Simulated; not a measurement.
# Timings for C2HNO: BLYP, CCSD(T) and more

C2HNO (SMILES N=C=C=O) has 5 atoms, and is taken here as neutral and with spin multiplicity 1. A run at the CCSD(T)/def2-TZVPP level (138 basis functions) took 14 s, on 2 threads of an Arm Neoverse V1.

Neighbour distances: C–O 1.16 Å, C–N 1.25 Å, C–C 1.36 Å, N–H 1.02 Å. Single points, run with an electronic-structure code. Each one ran with 2 threads of an Arm Neoverse V1.

| Method | Basis | Energy (hartree) | Correlation energy (hartree) | HOMO–LUMO gap (eV) | Dipole (D) | Wall time | Notes |
| --- | --- | --- | --- | --- | --- | --- | --- |
| BLYP-D4 | def2-TZVPP (138 functions) | −206.74937 | – | 1.11 | – | 0.95 s |  |
| revPBE-D4 | def2-TZVPP (138 functions) | −206.73556 | – | 1.09 | – | 0.95 s |  |
| B97M-V | def2-TZVPP (138 functions) | −206.74483 | – | 1.66 | – | 4.2 s |  |
| r²SCAN-D4 | def2-TZVPP (138 functions) | −206.66253 | – | 1.37 | 1.35 | 2.5 s | also forces |
| HSE06-D4 | def2-TZVPP (138 functions) | −206.52370 | – | 2.53 | – | 1.3 s |  |
| PBE0-D4 | def2-TZVPP (138 functions) | −206.53332 | – | 3.31 | – | 1.1 s |  |
| ωB97X-V | def2-TZVPP (138 functions) | −206.69291 | – | 7.94 | – | 3.7 s |  |
| B2PLYP | def2-TZVPP (138 functions) | −206.61941 | – | – | – | 2.4 s | 4 frozen orbitals |
| MP2 | def2-QZVPP (258 functions) | −206.38193 | −0.77510 | – | – | 9.5 s | 4 frozen orbitals |
| RPA@PBE | def2-TZVPP (138 functions) | −206.66568 | −1.11526 | – | – | 2.4 s | 4 frozen orbitals |
| CCSD(T) | def2-TZVPP (138 functions) | −206.36687 | −0.76870 | – | – | 14 s | 4 frozen orbitals |

With matching settings and hardware, B2PLYP/def2-TZVPP took about 0.58 times as long as B97M-V/def2-TZVPP, RPA@PBE/def2-TZVPP about 0.57 times and CCSD(T)/def2-TZVPP about 3.4 times. A ratio under one can come from fewer iterations or a quieter host. No ratio to B97M-V/def2-TZVPP is drawn for MP2/def2-QZVPP, since the runs differ in settings.

The CCSD(T)/def2-TZVPP run was launched with `dft run in.yaml --threads 2 --pin off --events-out ev --progress --plain --max-ram 4352MiB`.

Each time is the wall time of a single run on a host shared with other jobs, which makes it rough. The times of the program are those of a development build of December 2026. Unless noted, its times include a search for a lower state from other starts. Results belong to these settings; their convergence is not shown here.
